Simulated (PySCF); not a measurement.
# The cost of calculations on C3H8GaN

C3H8GaN (SMILES CCC#[N+][GaH3-]) has 13 atoms, and is taken here as neutral and with spin multiplicity 1. An NMR calculation at the B3LYP/pcSseg-1 level (149 basis functions) needed 13 s in PySCF, on 1 thread of an Arm Neoverse V1. Every run below took under a minute.

Neighbour distances include: Ga–N 2.14 Å, C–N 1.15 Å, C–C 1.45 to 1.53 Å, Ga–H 1.58 Å. NMR calculations, run with PySCF 2.14.0 (with in-house routines). Settings: pcSseg-1 (149 functions); density fitting. Hardware for each run: 1 thread of an Arm Neoverse V1.

| Method | Mean C shielding (ppm) | Mean H shielding (ppm) | HOMO–LUMO gap (eV) | Wall time |
| --- | --- | --- | --- | --- |
| LDA | 130.0 | 27.97 | 4.34 | 16 s |
| PBE | 129.9 | 28.45 | 4.48 | 18 s |
| B3LYP | 128.5 | 28.70 | 6.25 | 13 s |
| PBE0 | 133.5 | 28.59 | 6.72 | 12 s |
| WP04 | 121.2 | 29.14 | 5.61 | 13 s |

At the same numerical settings on the same kind of machine, PBE0 took about 0.70 times as long as PBE. A ratio under one can come from fewer iterations or a quieter host.

Each time is the wall time of a single run on a shared host, where other jobs can slow it. Results belong to these settings; their convergence is not shown here.
